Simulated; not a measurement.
# The cost of calculations on Sr2Si

The system is a crystal of composition Sr2Si. A relaxation of cell and atoms at the r²SCAN+rVV10 level (6 atoms, 6×6×6 k mesh) finished in 2.0 min, on 2 threads of an Arm Neoverse V2. Every run below took under five minutes.

Starting cell: 6 atoms, space group R-3m, edges of 9.978 Å, angles of 29.7°, 35.92 Å³ per atom. Relaxation of cell and atoms, run with an electronic-structure code. Settings: plane waves to 500 eV with PAW; a 6×6×6 k mesh; no spin polarisation. r²SCAN+rVV10 took 2.0 min on 2 threads of an Arm Neoverse V2. Result: relaxed volume 37.15 Å³/atom, gap 0.37 eV.

Starting cell: 6 atoms, space group R-3m, edges of 10.344 Å, angles of 26.9°, 33.40 Å³ per atom. Relaxation of cell and atoms, computed with an electronic-structure code. Settings: plane waves to 420 eV with PAW; a 6×6×6 k mesh; no spin polarisation. PBEsol took 38 s on 2 threads of an Arm Neoverse V2. Result: relaxed volume 35.92 Å³/atom, gap 0.14 eV.

The r²SCAN+rVV10 run was launched with `dft run input.yaml --threads 2 --pin off --max-ram 2211MiB --backend cpu --events-out ev --progress --plain --runs-dir out`.

Each time is the wall time of a single run on a shared host, where other jobs can slow it. The times of the program are those of a development build of December 2026. Gaps are read on the k mesh, which can miss the band edges. The results hold for the settings shown, and need not be converged.
